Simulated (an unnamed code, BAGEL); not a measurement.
# Timings for C2H5P: HF and CCSDT(Q)

C2H5P has 8 atoms, and is taken here with a charge of +1 and with spin multiplicity 2. A run at the CCSDT(Q)/STO-6G level (24 basis functions) took 48 s in the unnamed code, on 1 thread of an Arm Neoverse N1. Every run below took under a minute.

Neighbour distances: C–P 1.67 Å, C–C 1.49 Å, P–H 1.40 Å, C–H 1.08 to 1.09 Å. Single point with forces, run with the unnamed code. Settings: STO-6G (24 functions); unrestricted; scalar-relativistic; low accuracy setting. CCSDT(Q) (7 frozen orbitals) took 48 s on 1 thread of an Arm Neoverse N1. Result: energy −418.64101 hartree, correlation energy −0.18021 hartree.

The geometry is the same as above. Single point, run with BAGEL 1.2.2. Settings: aug-cc-pVDZ (118 functions); restricted open-shell; density fitting with qzvpp-jkfit. HF took 4.2 s on 1 thread of an Arm Neoverse V2. Result: energy −419.01345 hartree.

The CCSDT(Q)/STO-6G run was launched with `dft run in.yaml --threads 1 --pin off --max-ram 2610MiB --events-out events.jsonl --progress --plain --runs-dir runs`.

Each time is the wall time of a single run on a shared host, where other jobs can slow it. The times of the unnamed code are those of a development build of December 2026. Unless noted, its times include a search for a lower state from other starts. Results belong to these settings; their convergence is not shown here.
